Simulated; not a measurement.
# How long does CCSD(T) take for Si3O3?

Si3O3 has 6 atoms, and is taken here as neutral and with spin multiplicity 1. A run at the CCSD(T)/def2-TZVPP level (219 basis functions) finished in 80 s, on 4 threads of an Arm Neoverse V1, building on an earlier run.

Neighbour distances: Si–O 1.69 Å. Single points, computed with an electronic-structure code. Settings: no search from other starts. Each one ran with 4 threads of an Arm Neoverse V1.

| Method | Basis | Energy (hartree) | Correlation energy (hartree) | HOMO–LUMO gap (eV) | Wall time | Notes |
| --- | --- | --- | --- | --- | --- | --- |
| PBE-D4 | def2-TZVP (204 functions) | −1093.81546 | – | 3.10 | 1.9 s | started from an earlier run |
| r²SCAN-D4 | def2-TZVP (204 functions) | −1094.28475 | – | 3.39 | 3.8 s | started from an earlier run |
| HF | 6-31G (66 functions) | −1091.35823 | – | 10.53 | 0.30 s |  |
| B3LYP-D4 | 6-31G (66 functions) | −1094.18284 | – | 4.42 | 0.85 s |  |
| PBE0-D4 | def2-TZVP (204 functions) | −1093.87520 | – | 5.03 | 3.3 s | started from an earlier run |
| PBE-QIDH | def2-TZVP (204 functions) | −1093.57362 | – | – | 5.5 s | 18 frozen orbitals; started from an earlier run |
| MP2 | def2-TZVP (204 functions) | −1092.69582 | −0.96994 | – | 2.5 s | 18 frozen orbitals; started from an earlier run |
| RPA@PBE | def2-TZVP (204 functions) | −1093.16234 | −1.52239 | – | 4.4 s | 18 frozen orbitals; started from an earlier run |
| CCSD(T) | def2-TZVPP (219 functions) | −1092.76608 | −1.03956 | – | 80 s | 18 frozen orbitals; started from an earlier run |

No ratio to PBE-D4/def2-TZVP is drawn for the higher levels, because of different settings or a start from an earlier run.

Neighbour distances at the start: Si–O 1.72 Å. Geometry optimisations, computed with an electronic-structure code. Settings: cc-pV(T+d)Z (207 functions).

| Method | Energy (hartree) | Correlation energy (hartree) | Wall time | Hardware | Notes |
| --- | --- | --- | --- | --- | --- |
| PBE | −1093.80584 | – | 16 s | 4 threads, AMD EPYC 7R43 (Zen 3) |  |
| r²SCAN | −1094.29050 | – | 2.4 min | 4 threads, AMD EPYC 7R43 (Zen 3) |  |
| PBE0 | −1093.87168 | – | 32 s | 4 threads, AMD EPYC 7R43 (Zen 3) |  |
| MP2 | −1092.71017 | −0.97356 | 4.4 min | 1 thread, Intel Xeon at 2.3 GHz | 18 frozen orbitals |

No ratio to PBE is drawn for r²SCAN, PBE0 or MP2, because of different hardware or settings or possibly different numbers of steps.

The CCSD(T)/def2-TZVPP run was launched with `dft run in.yaml --threads 4 --pin off --events-out ev --progress --plain --max-ram 4787MiB`.

Each time is the wall time of a single run on a host shared with other jobs, which makes it rough. The times of the program are those of a development build of December 2026. Unless noted, its times include a search for a lower state from other starts. Results belong to these settings; their convergence is not shown here.
